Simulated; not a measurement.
# C2H4BLi: results and run times by method

C2H4BLi (SMILES [Li][CH2][B+][CH2]) has 8 atoms, and is taken here with a charge of +1 and with spin multiplicity 2. A run at the CCSD(T)/def2-SVP level (71 basis functions) needed 5.7 s, on 2 threads of an Arm Neoverse V1. Every run below took under ten seconds.

Neighbour distances: B–C 1.42 to 1.45 Å, Li–C 2.13 Å, C–H 1.09 Å. Single points, run with an electronic-structure code. Settings: unrestricted. Each run used 2 threads of an Arm Neoverse V1.

| Method | Basis | Energy (hartree) | Correlation energy (hartree) | Wall time | Notes |
| --- | --- | --- | --- | --- | --- |
| PBE0 | def2-TZVPD (164 functions) | −110.57942 | – | 5.4 s | also forces |
| MP2 | def2-TZVPP (168 functions) | −110.41028 | −0.42203 | 2.9 s | 3 frozen orbitals |
| CCSD(T) | def2-SVP (71 functions) | −110.24122 | −0.37340 | 5.7 s | 3 frozen orbitals |

No ratio to PBE0/def2-TZVPD is drawn for MP2/def2-TZVPP or CCSD(T)/def2-SVP, since the runs differ in settings.

Another geometry was used too. Neighbour distances: B–C 1.43 to 1.44 Å, Li–C 2.13 Å, C–H 1.08 to 1.09 Å. Single point, computed with an electronic-structure code. Settings: def2-SVP (71 functions); unrestricted; no search from other starts. r²SCAN-D4 took 1.9 s on 2 threads of an Arm Neoverse V1. Result: energy −110.54473 hartree.

The CCSD(T)/def2-SVP run was launched with `dft run input.yaml --threads 2 --pin off --max-ram 4350MiB --events-out events.jsonl --progress --plain --runs-dir runs`.

Each time is the wall time of a single run on a shared host, where other jobs can slow it. The times of the program are those of a development build of December 2026. Unless noted, its times include a search for a lower state from other starts. Results belong to these settings; their convergence is not shown here.
